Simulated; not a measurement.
The cost of calculations on CAgClO

CAgClO has 4 atoms, and is taken here as neutral and with spin multiplicity 1. A run at the CCSD(T)/def2-TZVPP level (160 basis functions) finished in 45 s, on 4 threads of an Arm Neoverse V1, building on an earlier run. Every run below took under ten minutes.

Neighbour distances: Ag–Cl 2.25 Å, Ag–C 1.96 Å, C–O 1.14 Å. Single points, computed with an electronic-structure code. Settings: no search from other starts; core potential; started from an earlier run. Hardware for each run: 4 threads of an Arm Neoverse V1.

Method     Basis                       Energy (hartree)  Correlation energy (hartree)  HOMO–LUMO gap (eV)  Wall time  Notes
PBE-D4     def2-TZVP (139 functions)   −720.34987        –                             3.03                0.85 s
revPBE-D4  def2-TZVP (139 functions)   −720.59368        –                             3.04                1.0 s
r²SCAN-D4  def2-TZVP (139 functions)   −720.60596        –                             3.40                2.3 s
HF         def2-TZVP (139 functions)   −718.45709        –                             11.31               0.65 s
B3LYP-D4   def2-TZVP (139 functions)   −720.71060        –                             4.57                1.1 s
HSE06-D4   def2-TZVP (139 functions)   −720.34122        –                             4.27                1.3 s
PBE0-D4    def2-TZVP (139 functions)   −720.35491        –                             5.04                1.1 s
PBE-QIDH   def2-TZVP (139 functions)   −720.12656        –                             –                   2.2 s      7 frozen orbitals
MP2        def2-TZVP (139 functions)   −719.51646        −1.05937                      –                   0.95 s     7 frozen orbitals
RPA@PBE    def2-TZVP (139 functions)   −719.90162        −1.51180                      –                   2.1 s      7 frozen orbitals
CCSD(T)    def2-TZVPP (160 functions)  −719.73288        −1.27457                      –                   45 s       7 frozen orbitals

No ratio to PBE-D4/def2-TZVP is drawn for the higher levels, because of different settings or a start from an earlier run.

Neighbour distances at the start: Ag–Cl 2.26 Å, Ag–C 1.98 Å, C–O 1.13 Å. Geometry optimisations, run with an electronic-structure code. Settings: def2-TZVPP (160 functions); core potential. Hardware for each run: 8 threads of an Intel Xeon Platinum 8375C (Ice Lake).

Method   Energy (hartree)  Correlation energy (hartree)  Dipole (D)  Wall time  Notes
PBE      −720.34752        –                             4.56        3.7 s
r²SCAN   −720.60655        –                             4.87        5.9 s
B3LYP    −720.70713        –                             5.54        5.7 s
MP2      −719.71369        −1.25738                      –           14 s       7 frozen orbitals
CCSD(T)  −719.73352        −1.26967                      –           9.2 min    7 frozen orbitals; no search from other starts

No ratio to PBE is drawn for the higher levels, because of different settings or possibly different numbers of steps.

The CCSD(T)/def2-TZVPP (single point) run was launched with:
    dft run in.yaml --threads 4 --pin off --events-out ev --progress --plain --max-ram 3916MiB

Times are wall-clock times, each measured once on a host shared with other jobs, which makes it rough. The program was a development build of December 2026, and later builds may differ in speed. Unless noted, its times include a search for a lower state from other starts. The results hold for the settings shown, and need not be converged.
